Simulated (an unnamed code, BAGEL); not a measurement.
C2H3ClF2: results and run times by method

C2H3ClF2 (SMILES FC(F)CCl) has 8 atoms, and is taken here as neutral and with spin multiplicity 3, which need not be its ground state. A run at the r²SCAN-D4/def2-SVP level (89 basis functions) needed 22 s in the unnamed code, on 1 thread of an AMD EPYC (Zen 3). Every run below took under a minute.

Neighbour distances: C–Cl 1.78 Å, C–F 1.35 to 1.36 Å, C–C 1.52 Å, C–H 1.09 to 1.10 Å. Single point, run with the unnamed code. Settings: def2-SVP (89 functions); unrestricted; no search from other starts. r²SCAN-D4 took 22 s on 1 thread of an AMD EPYC (Zen 3). Result: energy −737.12569 hartree.

Neighbour distances: C–Cl 1.78 Å, C–F 1.35 to 1.36 Å, C–C 1.52 Å, C–H 1.09 to 1.10 Å. Single point, computed with BAGEL 1.2.2. Settings: cc-pVDZ (89 functions); unrestricted; density fitting with qzvpp-jkfit. HF took 14 s on 1 thread of an Arm Neoverse N1. Result: energy −735.61661 hartree, dipole 2.53 D.

The r²SCAN-D4/def2-SVP run was launched with:
    dft run input.yaml --threads 1 --pin off --max-ram 2610MiB --events-out events.jsonl --progress --plain --runs-dir runs

Times are wall-clock times, each measured once on a shared host, where other jobs can slow it. The unnamed code was a development build of December 2026, and later builds may differ in speed. Results belong to these settings; their convergence is not shown here.
